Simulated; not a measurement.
# The cost of calculations on C5H5BBrP

C5H5BBrP (SMILES Bc1ccc(Br)cp1) has 13 atoms, and is taken here as neutral and with spin multiplicity 1. A run at the CCSD(T)/def2-SVP level (159 basis functions) took 35 s, on 2 threads of an Intel Xeon 6975P-C (Granite Rapids). Every run below took under a minute.

Neighbour distances include: C–Br 1.91 Å, C–P 1.75 to 1.77 Å, C–C 1.40 to 1.42 Å, B–C 1.54 Å. Single points, run with an electronic-structure code. Each run used 2 threads of an Intel Xeon 6975P-C (Granite Rapids).

| Method | Basis | Energy (hartree) | Correlation energy (hartree) | HOMO–LUMO gap (eV) | Dipole (D) | Wall time | Notes |
| --- | --- | --- | --- | --- | --- | --- | --- |
| PBE0 | def2-SVPD (225 functions) | −3132.61182 | – | 4.86 | 1.20 | 9.0 s | also forces |
| MP2 | def2-TZVPP (346 functions) | −3131.44720 | −1.30646 | – | – | 29 s | 20 frozen orbitals |
| CCSD(T) | def2-SVP (159 functions) | −3130.63940 | −1.16795 | – | – | 35 s | 20 frozen orbitals |

No ratio to PBE0/def2-SVPD is drawn for MP2/def2-TZVPP or CCSD(T)/def2-SVP, since the runs differ in settings.

Another geometry was used too. Neighbour distances include: C–Br 1.92 Å, C–P 1.74 to 1.76 Å, C–C 1.37 to 1.40 Å, B–C 1.54 Å. Single point, run with an electronic-structure code. Settings: def2-SVP (159 functions); no search from other starts. r²SCAN-D4 took 3.3 s on 2 threads of an Intel Xeon 6975P-C (Granite Rapids). Result: energy −3133.12885 hartree, HOMO–LUMO gap 3.54 eV.

The CCSD(T)/def2-SVP run was launched with `dft run input.yaml --threads 2 --pin off --max-ram 5220MiB --events-out events.jsonl --progress --plain --runs-dir runs`.

Times are wall-clock times, each measured once on a shared host, where other jobs can slow it. The program was a development build of December 2026, and later builds may differ in speed. Unless noted, its times include a search for a lower state from other starts. Results belong to these settings; their convergence is not shown here.
